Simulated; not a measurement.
# Timings for CHSi2Sn: HF and r²SCAN

CHSi2Sn (SMILES [Si]=C[Si]#[Sn]) has 5 atoms, and is taken here as neutral and with spin multiplicity 2. A run at the r²SCAN-D4/def2-SVP level (81 basis functions) needed 5.4 s, on 1 thread of an Intel Xeon 6975P-C (Granite Rapids). Every run below took under a minute.

Neighbour distances: Sn–Si 2.33 Å, Si–C 1.78 to 1.84 Å, C–H 1.09 Å. Single points, computed with an electronic-structure code. Settings: unrestricted. Each one ran with 1 thread of an Intel Xeon 6975P-C (Granite Rapids).
- r²SCAN-D4 (def2-SVP, 81 functions; no search from other starts; core potential): 5.4 s; energy −831.66671 hartree
- HF (STO-3G, 51 functions): 15 s; energy −6572.27270 hartree

No ratio is drawn from the two times, since the runs differ in settings. ⟨S²⟩ of the unrestricted determinant reaches 2.04, against 0.75 for a pure spin state.

The r²SCAN-D4/def2-SVP run was launched with `dft run input.yaml --threads 1 --pin off --max-ram 2610MiB --events-out events.jsonl --progress --plain --runs-dir runs`.

Times are wall-clock times, each measured once on a host shared with other jobs, which makes it rough. The program was a development build of December 2026, and later builds may differ in speed. Unless noted, its times include a search for a lower state from other starts. The results hold for the settings shown, and need not be converged.
